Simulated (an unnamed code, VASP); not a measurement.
# LaTlS2: results and run times by method

The system is a crystal of composition LaTlS2. A run at the r²SCAN level (8 atoms, 6×6×2 k mesh) took 19 s in the unnamed code, on 2 threads of an Arm Neoverse V1.

Cell: 8 atoms, space group P4/nmm, edges of 4.168, 4.168 and 13.602 Å, angles of 90°, 29.53 Å³ per atom. Single points with forces and stress, run with the unnamed code. Settings: a 6×6×2 k mesh; no spin polarisation. Each one ran with 2 threads of an Arm Neoverse V1.
- PBE (plane waves to 420 eV with PAW; also bands on a path): 9.5 s; no gap, pressure 0.3 GPa, largest force 0.161 eV/Å
- r²SCAN (plane waves to 500 eV with PAW): 19 s; gap 0.09 eV, pressure 0.0 GPa, largest force 0.004 eV/Å

No cost ratio is given, since the runs differ in settings.

Starting cell: 8 atoms, space group P4/nmm, edges of 4.111, 4.111 and 13.194 Å, angles of 90°, 27.88 Å³ per atom. Relaxation of cell and atoms, run with VASP 6.6.1. Settings: plane waves to 600 eV with PAW (La, S, Tl_d); a 6×6×2 k mesh; no spin polarisation. r²SCAN+rVV10 result: relaxed volume 28.72 Å³/atom, no gap.

The r²SCAN run was launched with `dft run input.yaml --threads 2 --pin off --max-ram 3686MiB --backend cpu --events-out ev --progress --plain --runs-dir out`.

Each time is the wall time of a single run on a shared host, where other jobs can slow it. The times of the unnamed code are those of a development build of December 2026. Gaps are read on the k mesh, which can miss the band edges. The results hold for the settings shown, and need not be converged.
